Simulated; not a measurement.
# What PBE and MP2 cost for Nb5

Nb5 has 5 atoms, and is taken here with a charge of −1 and with spin multiplicity 3, which need not be its ground state. A run at the MP2/def2-TZVPD level (200 basis functions) needed 24 s, on 4 threads of an Arm Neoverse V2, building on an earlier run. Every run below took under five minutes.

Neighbour distances: Nb–Nb 2.43 to 3.89 Å. Single points, computed with an electronic-structure code. Settings: def2-TZVPD (200 functions); unrestricted; no search from other starts; core potential; started from an earlier run. Each run used 4 threads of an Arm Neoverse V2.
- PBE-D4: 9.5 s; energy −284.99459 hartree
- r²SCAN-D4: 80 s; energy −284.95459 hartree
- HF: 25 s; energy −281.56236 hartree
- PBE0-D4: 35 s; energy −284.72057 hartree
- MP2 (no frozen orbitals): 24 s; energy −283.39917 hartree, correlation energy −1.83679 hartree

No ratio to PBE-D4 is drawn for r²SCAN-D4, PBE0-D4 or MP2, because of a start from an earlier run. The highest filled level lies above zero in at least one run, where the extra charge is then held only by the finite basis. ⟨S²⟩ of the unrestricted determinant reaches 8.97, against 2.00 for a pure spin state.

The MP2 run was launched with `dft run in.yaml --threads 4 --pin off --events-out ev --progress --plain --max-ram 4787MiB`.

Each time is the wall time of a single run on a shared host, where other jobs can slow it. The times of the program are those of a development build of December 2026. Results belong to these settings; their convergence is not shown here.
